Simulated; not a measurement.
# What PBE and B2PLYP cost for C8H5

C8H5 (SMILES [C]#Cc1ccccc1) has 13 atoms, and is taken here as neutral and with spin multiplicity 2. A run at the B2PLYP/def2-TZVPP level took 27 s, on 4 threads of an Intel Xeon Platinum 8488C (Sapphire Rapids).

Neighbour distances: C–C 1.27 to 1.41 Å, C–H 1.08 Å. Single points, run with an electronic-structure code. Settings: def2-TZVPP; unrestricted. Each one ran with 4 threads of an Intel Xeon Platinum 8488C (Sapphire Rapids).

| Method | Energy (hartree) | Wall time | Notes |
| --- | --- | --- | --- |
| LDA | −304.94577 | 6.1 s |  |
| PBE-D4 | −307.40737 | 10 s |  |
| r²SCAN-D4 | −307.61745 | 18 s |  |
| B3LYP-D4 | −307.82442 | 15 s |  |
| PBE0-D4 | −307.42700 | 17 s |  |
| ωB97M-V | −307.67485 | 52 s |  |
| B2PLYP | −307.51988 | 27 s | 8 frozen orbitals |

No ratio to PBE-D4 is drawn for the higher levels, because of searches for a lower state.

The B2PLYP run was launched with `dft run input.yaml --threads 4 --pin off --max-ram 10240MiB --backend cpu --events-out ev --progress --plain --runs-dir out`.

Each time is the wall time of a single run on a shared host, where other jobs can slow it. The times of the program are those of a development build of December 2026. Unless noted, its times include a search for a lower state from other starts. Results belong to these settings; their convergence is not shown here.
